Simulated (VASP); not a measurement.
# Timings for Li3Ca: LDA, r²SCAN and more

The system is a crystal of composition Li3Ca. A relaxation of cell and atoms at the r²SCAN level (4 atoms, 4×4×4 k mesh) took 23 min in VASP, with 1 MPI rank on an Intel Xeon.

Starting cell: 4 atoms, space group Pm-3m, edges of 5.180 Å, angles of 90°, 34.75 Å³ per atom. Relaxations of cell and atoms, run with VASP 6.6.1. Settings: no spin polarisation.

| Method | Basis | k mesh | Relaxed volume (Å³/atom) | Gap (eV) | Wall time | Hardware |
| --- | --- | --- | --- | --- | --- | --- |
| LDA | PAW (Ca_sv, Li_sv), 750 eV | 9×9×9 | 62.99 | none | 19 min | 1 MPI rank, AMD EPYC (Zen 3) |
| PBEsol | PAW (Ca_sv, Li_sv), 750 eV | 5×5×5 | 66.41 | none | 2.8 min | 1 MPI rank, AMD EPYC (Zen 5) |
| r²SCAN | PAW (Ca_sv, Li_sv), 830 eV | 4×4×4 | 71.19 | none | 23 min | 1 MPI rank, Intel Xeon |

No ratio to LDA is drawn for r²SCAN, since the runs differ in hardware and settings. The time of r²SCAN includes a first relaxation with PBE, which took 2.4 min.

Each step of the r²SCAN run was launched with `mpirun -np 1 vasp_std > vasp.out`.

Each time is the wall time of a single run on a shared host, where other jobs can slow it. Results belong to these settings; their convergence is not shown here.
